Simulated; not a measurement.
# Timings for CHS2Se: r²SCAN, CCSD(T) and more

CHS2Se (SMILES S=C([S-])[SeH]) has 5 atoms, and is taken here with a charge of −1 and with spin multiplicity 1. A run at the CCSD(T)/def2-SVPD level (123 basis functions) finished in 16 s, on 2 threads of an Intel Xeon at 2.7 GHz.

Neighbour distances: C–Se 1.96 Å, C–S 1.67 to 1.68 Å, Se–H 1.48 Å. Single points, computed with an electronic-structure code. Each run used 2 threads of an Intel Xeon at 2.7 GHz.
- MP2 (def2-TZVPPD, 213 functions; 20 frozen orbitals): 6.3 s; energy −3234.22288 hartree, correlation energy −0.79760 hartree
- CCSD(T) (def2-SVPD, 123 functions; 20 frozen orbitals): 16 s; energy −3233.54773 hartree, correlation energy −0.72452 hartree

No ratio is drawn from the two times, since the runs differ in settings.

Another geometry was used too. Neighbour distances: C–Se 2.10 Å, C–S 1.63 Å, Se–H 1.44 Å. Single point, run with an electronic-structure code. Settings: def2-SVPD (123 functions); no search from other starts. r²SCAN-D4 took 2.4 s on 2 threads of an Intel Xeon at 2.7 GHz. Result: energy −3236.07931 hartree.

The CCSD(T)/def2-SVPD run was launched with `dft run input.yaml --threads 2 --pin off --max-ram 4350MiB --events-out events.jsonl --progress --plain --runs-dir runs`.

Times are wall-clock times, each measured once on a host shared with other jobs, which makes it rough. The times of the program are those of a development build of December 2026. Unless noted, its times include a search for a lower state from other starts. The results hold for the settings shown, and need not be converged.
